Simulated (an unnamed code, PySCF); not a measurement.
# C2H3NO: B3LYP and PBE-QIDH

C2H3NO (SMILES OC1C=N1) has 7 atoms, and is taken here as neutral and with spin multiplicity 1. A run at the PBE-QIDH/6-311G* level (85 basis functions) needed 9.6 s in PySCF, on 1 thread of an AMD EPYC (Zen 3).

Neighbour distances at the start include: C–O 1.38 Å, C–N 1.26 to 1.49 Å, C–C 1.45 Å, O–H 0.97 Å. Geometry optimisation, run with the unnamed code. Settings: def2-SVP (71 functions); B3LYP-D4. Result: energy −207.75208 hartree, dipole 1.43 D.

Another geometry was used too. Neighbour distances include: C–O 1.42 Å, C–N 1.31 to 1.63 Å, C–C 1.46 Å, O–H 0.99 Å. Single point, run with PySCF 2.14.0. Settings: 6-311G* (85 functions); density fitting with cc-pvqz-jkfit; Cartesian functions. PBE-QIDH took 9.6 s on 1 thread of an AMD EPYC (Zen 3). Result: energy −207.65304 hartree.

The PBE-QIDH/6-311G* run was launched with `OMP_NUM_THREADS=1 python calc.py`.

Each time is the wall time of a single run on a shared host, where other jobs can slow it. The results hold for the settings shown, and need not be converged.
